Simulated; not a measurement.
# C3H7BFN: results and run times by method

C3H7BFN has 13 atoms, and is taken here with a charge of −1 and with spin multiplicity 2. A run at the PBE0/aug-pcseg-2 level (437 basis functions) took 3.7 min, on 4 threads of an Intel Xeon Platinum 8375C (Ice Lake).

Neighbour distances include: C–F 1.39 Å, C–N 1.28 Å, C–C 1.51 Å, B–C 1.56 to 1.57 Å. Single point, run with an electronic-structure code. Settings: aug-pcseg-2 (437 functions); unrestricted. PBE0 took 3.7 min on 4 threads of an Intel Xeon Platinum 8375C (Ice Lake). Result: energy −297.72998 hartree.

Another geometry was used too. Neighbour distances include: C–F 1.51 Å, C–N 1.52 Å, C–C 1.56 Å, B–C 1.54 to 1.71 Å. No bond of normal length joins C3H5BFN, H and H, which come within 1.38 Å. The geometry need not be a minimum. Single point with forces, computed with an electronic-structure code. Settings: def2-mTZVPP (159 functions); unrestricted. BHLYP-D4 took 8.0 s on 4 threads of an Intel Xeon Platinum 8375C (Ice Lake). Result: energy −297.62042 hartree.

The PBE0/aug-pcseg-2 run was launched with `dft run in.yaml --threads 4 --pin off --events-out ev --progress --plain --max-ram 10444MiB`.

Each time is the wall time of a single run on a shared host, where other jobs can slow it. The program was a development build of December 2026, and later builds may differ in speed. Unless noted, its times include a search for a lower state from other starts. Results belong to these settings; their convergence is not shown here.
